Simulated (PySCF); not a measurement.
# The cost of calculations on C12H12O4

C12H12O4 (SMILES CC1(O)C=Cc2cc(C(=O)O)ccc2OC1) has 28 atoms, and is taken here as neutral and with spin multiplicity 1. An NMR calculation at the B3LYP/pcSseg-1 level (332 basis functions) took 5.5 min in PySCF, on 1 thread of an Intel Xeon Platinum 8259CL (Cascade Lake).

Neighbour distances: C–O 1.21 to 1.42 Å, C–C 1.33 to 1.55 Å, O–H 0.96 to 0.97 Å, C–H 1.08 to 1.10 Å. NMR calculations, run with PySCF 2.14.0 (with in-house routines). Settings: pcSseg-1 (332 functions); density fitting. Each run used 1 thread of an Intel Xeon Platinum 8259CL (Cascade Lake).

| Method | Mean C shielding (ppm) | Mean H shielding (ppm) | HOMO–LUMO gap (eV) | Wall time |
| --- | --- | --- | --- | --- |
| PBE | 61.7 | 27.02 | 3.50 | 10 min |
| B3LYP | 58.8 | 27.19 | 4.91 | 5.5 min |
| PBE0 | 64.8 | 27.02 | 5.29 | 6.1 min |

No ratio to PBE is drawn for B3LYP or PBE0, because of possibly different loads on the hosts. A busy host probably lengthened the runs of PBE, B3LYP and PBE0.

Each time is the wall time of a single run on a shared host, where other jobs can slow it. The results hold for the settings shown, and need not be converged.
